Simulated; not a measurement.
# Timings for Ni4Al: PBE, MP2 and more

Ni4Al has 5 atoms, and is taken here with a charge of −1 and with spin multiplicity 1. A run at the MP2/def2-TZVPD level (235 basis functions) took 4.1 min, on 4 threads of an Arm Neoverse V1, building on an earlier run. Every run below took under five minutes.

Neighbour distances: Ni–Ni 2.15 to 2.28 Å, Ni–Al 2.33 to 2.40 Å. Single points, computed with an electronic-structure code. Settings: no search from other starts. Each run used 4 threads of an Arm Neoverse V1.

| Method | Basis | Energy (hartree) | Correlation energy (hartree) | HOMO–LUMO gap (eV) | Wall time | Notes |
| --- | --- | --- | --- | --- | --- | --- |
| LDA | def2-TZVPD (235 functions) | −6264.36338 | – | – | 20 s | started from an earlier run |
| PBE-D4 | def2-TZVPD (235 functions) | −6274.88534 | – | – | 22 s | started from an earlier run; also forces |
| r²SCAN-D4 | def2-TZVPD (235 functions) | −6275.79794 | – | 0.03 | 24 s | started from an earlier run |
| HF | STO-3G (81 functions) | −6198.77408 | – | 5.40 | 8.5 s |  |
| HSE06-D4 | def2-TZVPD (235 functions) | −6274.66889 | – | 1.12 | 45 s | started from an earlier run |
| LC-ωPBE | def2-TZVPD (235 functions) | −6274.82899 | – | 5.40 | 40 s | started from an earlier run |
| PBE0-D4 | def2-TZVPD (235 functions) | −6274.68957 | – | 1.84 | 50 s | started from an earlier run |
| MP2 | def2-TZVPD (235 functions) | −6271.75706 | −3.03496 | – | 4.1 min | 25 frozen orbitals; started from an earlier run |

No ratio to PBE-D4/def2-TZVPD is drawn for the higher levels, since the runs differ in settings. The highest filled level lies above zero in at least one run, where the extra charge is then held only by the finite basis.

The MP2/def2-TZVPD run was launched with `dft run in.yaml --threads 4 --pin off --events-out ev --progress --plain --max-ram 4787MiB`.

Each time is the wall time of a single run on a host shared with other jobs, which makes it rough. The times of the program are those of a development build of December 2026. Results belong to these settings; their convergence is not shown here.
